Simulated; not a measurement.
SiPH5OF: results and run times by method

SiPH5OF (SMILES O[SiH](F)[PH3+]) has 9 atoms, and is taken here with a charge of +1 and with spin multiplicity 3, which need not be its ground state. A run at the PBE0/def2-TZVPD level (211 basis functions) needed 47 s, on 1 thread of an Intel Xeon Platinum 8259CL (Cascade Lake).

Neighbour distances include: Si–P 2.31 Å, Si–F 1.60 Å, Si–O 1.61 Å, P–H 1.41 Å. Single point, computed with an electronic-structure code. Settings: def2-TZVPD (211 functions); unrestricted. PBE0 took 47 s on 1 thread of an Intel Xeon Platinum 8259CL (Cascade Lake). Result: energy −808.18214 hartree.

Another geometry was used too. Neighbour distances include: Si–P 2.32 Å, Si–F 1.59 Å, Si–O 1.59 Å, P–H 1.37 to 1.38 Å. Single point, run with an electronic-structure code. Settings: def2-SVP (89 functions); unrestricted; no search from other starts. r²SCAN-D4 took 6.6 s on 1 thread of an Intel Xeon Platinum 8259CL (Cascade Lake). Result: energy −808.01547 hartree.

The PBE0/def2-TZVPD run was launched with:
    dft run input.yaml --threads 1 --pin off --max-ram 2610MiB --events-out events.jsonl --progress --plain --runs-dir runs

Times are wall-clock times, each measured once on a shared host, where other jobs can slow it. The program was a development build of December 2026, and later builds may differ in speed. Unless noted, its times include a search for a lower state from other starts. The results hold for the settings shown, and need not be converged.
